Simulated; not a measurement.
# The cost of calculations on InGaN2

InGaN2 has 4 atoms, and is taken here as neutral and with spin multiplicity 1. A run at the CCSD(T)/def2-TZVPP level (160 basis functions) finished in 36 s, on 2 threads of an Intel Xeon Platinum 8488C (Sapphire Rapids), building on an earlier run. Every run below took under a minute.

Neighbour distances: In–N 2.45 Å, Ga–N 2.19 Å, N–N 1.24 Å. Single points, computed with an electronic-structure code. Settings: no search from other starts; core potential; started from an earlier run. Each run used 2 threads of an Intel Xeon Platinum 8488C (Sapphire Rapids).

| Method | Basis | Energy (hartree) | Correlation energy (hartree) | HOMO–LUMO gap (eV) | Wall time | Notes |
| --- | --- | --- | --- | --- | --- | --- |
| PBE-D4 | def2-TZVP (160 functions) | −2224.13794 | – | 1.45 | 1.4 s |  |
| r²SCAN-D4 | def2-TZVP (160 functions) | −2224.52733 | – | 1.77 | 2.9 s |  |
| BHLYP-D4 | def2-TZVP (160 functions) | −2224.35862 | – | 4.33 | 2.6 s |  |
| PBE0-D4 | def2-TZVP (160 functions) | −2224.14992 | – | 2.93 | 2.3 s |  |
| ωB97M-V | def2-TZVP (160 functions) | −2224.34440 | – | 6.28 | 7.0 s |  |
| MP2 | def2-TZVP (160 functions) | −2222.24871 | −0.87530 | – | 2.8 s | 15 frozen orbitals |
| RPA@PBE | def2-TZVP (160 functions) | −2222.58421 | −1.27930 | – | 3.9 s | 15 frozen orbitals |
| CCSD(T) | def2-TZVPP (160 functions) | −2222.27628 | −0.90286 | – | 36 s | 15 frozen orbitals |

No ratio to PBE-D4/def2-TZVP is drawn for the higher levels, because of different settings or a start from an earlier run.

The CCSD(T)/def2-TZVPP run was launched with `dft run in.yaml --threads 2 --pin off --events-out ev --progress --plain --max-ram 4352MiB`.

Each time is the wall time of a single run on a shared host, where other jobs can slow it. The times of the program are those of a development build of December 2026. Results belong to these settings; their convergence is not shown here.
